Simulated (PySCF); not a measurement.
# Timings for C6H13BO: CAM-B3LYP and PBE0

C6H13BO (SMILES COCB1CCCC1) has 21 atoms, and is taken here as neutral and with spin multiplicity 1. An NMR calculation at the PBE0/pcSseg-1 level (201 basis functions) needed 98 s in PySCF, on 1 thread of an Intel Xeon at 2.5 GHz. Every run below took under five minutes.

Neighbour distances: C–O 1.39 to 1.40 Å, C–C 1.53 to 1.54 Å, B–C 1.57 to 1.58 Å, C–H 1.10 to 1.12 Å. NMR calculations, run with PySCF 2.14.0 (with in-house routines). Settings: pcSseg-1 (201 functions); density fitting. Each one ran with 1 thread of an Intel Xeon at 2.5 GHz.
- CAM-B3LYP: 1.9 min; mean C shielding 140.2 ppm, mean H shielding 29.20 ppm, HOMO–LUMO gap 9.59 eV
- PBE0 (continuum solvent, water): 98 s; mean C shielding 142.8 ppm, mean H shielding 29.04 ppm, HOMO–LUMO gap 7.13 eV

No ratio is drawn from the two times, since the runs differ in settings.

Each time is the wall time of a single run on a shared host, where other jobs can slow it. The results hold for the settings shown, and need not be converged.
